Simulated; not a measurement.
# What r²SCAN and CCSD(T) cost for C2H7ClGeSi

C2H7ClGeSi (SMILES C=[CH][GeH2][SiH2]Cl) has 12 atoms, and is taken here as neutral and with spin multiplicity 1. A run at the CCSD(T)/def2-SVP level (131 basis functions) finished in 10 s, on 2 threads of an Intel Xeon 6975P-C (Granite Rapids). Every run below took under a minute.

Neighbour distances include: Ge–Si 2.39 Å, Ge–C 1.96 Å, Si–Cl 2.10 Å, C–C 1.35 Å. Single points, computed with an electronic-structure code. Each run used 2 threads of an Intel Xeon 6975P-C (Granite Rapids).

| Method | Basis | Energy (hartree) | Correlation energy (hartree) | Wall time | Notes |
| --- | --- | --- | --- | --- | --- |
| MP2 | def2-TZVPP (292 functions) | −2904.58451 | −0.89745 | 8.7 s | 21 frozen orbitals |
| CCSD(T) | def2-SVP (131 functions) | −2903.88789 | −0.81308 | 10 s | 21 frozen orbitals |

No cost ratio is given, since the runs differ in settings.

Another geometry was used too. Neighbour distances include: Ge–Si 2.34 Å, Ge–C 1.95 Å, Si–Cl 2.01 Å, C–C 1.32 Å. Single point, run with an electronic-structure code. Settings: def2-SVP (131 functions); no search from other starts. r²SCAN-D4 took 1.6 s on 2 threads of an Intel Xeon 6975P-C (Granite Rapids). Result: energy −2906.46552 hartree, HOMO–LUMO gap 6.04 eV.

The CCSD(T)/def2-SVP run was launched with `dft run input.yaml --threads 2 --pin off --max-ram 5220MiB --events-out events.jsonl --progress --plain --runs-dir runs`.

Each time is the wall time of a single run on a shared host, where other jobs can slow it. The program was a development build of December 2026, and later builds may differ in speed. Unless noted, its times include a search for a lower state from other starts. The results hold for the settings shown, and need not be converged.
